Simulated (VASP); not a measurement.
# Timings for NH7F4: PBE and r²SCAN

The system is a periodic cell of composition NH7F4. A run at the r²SCAN level (24 atoms, 4×4×4 k mesh) finished in 5.4 min in VASP, with 1 MPI rank on an Intel Xeon 6975P-C (Granite Rapids). Every run below took under ten minutes.

Cell: 24 atoms, space group R3c, edges of 6.037 Å, angles of 79.5°, 8.76 Å³ per atom. Single points with forces and stress, run with VASP 6.6.1. Settings: plane waves to 520 eV with PAW (F, H, N); no spin polarisation.

| Method | k mesh | Gap (eV) | Pressure (GPa) | Largest force (eV/Å) | Wall time | Hardware | Notes |
| --- | --- | --- | --- | --- | --- | --- | --- |
| PBE | 3×3×3 | 7.36 | 0.9 | 0.181 | 2.3 min | 1 MPI rank, Intel Xeon Platinum 8488C (Sapphire Rapids) |  |
| r²SCAN | 4×4×4 | 8.10 | −2.0 | 0.300 | 5.4 min | 1 MPI rank, Intel Xeon 6975P-C (Granite Rapids) | also field gradients |

No ratio is drawn from the two times, since the runs differ in hardware and settings. The time of r²SCAN includes a first step with PBE, which took 89 s. A busy host probably lengthened the run of r²SCAN.

Each step of the r²SCAN run was launched with `mpirun -np 1 vasp_std > vasp.out`.

Each time is the wall time of a single run on a shared host, where other jobs can slow it. Gaps are read on the k mesh, which can miss the band edges. Results belong to these settings; their convergence is not shown here.
